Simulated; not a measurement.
What HF and B3LYP cost for CH3FOSi

CH3FOSi has 7 atoms, and is taken here with a charge of +1 and with spin multiplicity 2. A run at the B3LYP/6-31G* level (70 basis functions) finished in 14 s, on 1 thread of an Arm Neoverse V1. Every run below took under a minute.

Neighbour distances: Si–F 1.62 Å, Si–O 1.63 Å, C–O 1.42 Å, C–H 1.09 Å. Single points, run with an electronic-structure code. Settings: unrestricted. Each one ran with 1 thread of an Arm Neoverse V1.

Method  Basis                  Energy (hartree)  Wall time
HF      3-21G (46 functions)   −499.88617        0.90 s
B3LYP   6-31G* (70 functions)  −504.16464        14 s

No cost ratio is given, since the runs differ in settings.

The B3LYP/6-31G* run was launched with:
    dft run input.yaml --threads 1 --pin off --max-ram 2610MiB --events-out events.jsonl --progress --plain --runs-dir runs

Each time is the wall time of a single run on a shared host, where other jobs can slow it. The times of the program are those of a development build of December 2026. Unless noted, its times include a search for a lower state from other starts. The results hold for the settings shown, and need not be converged.
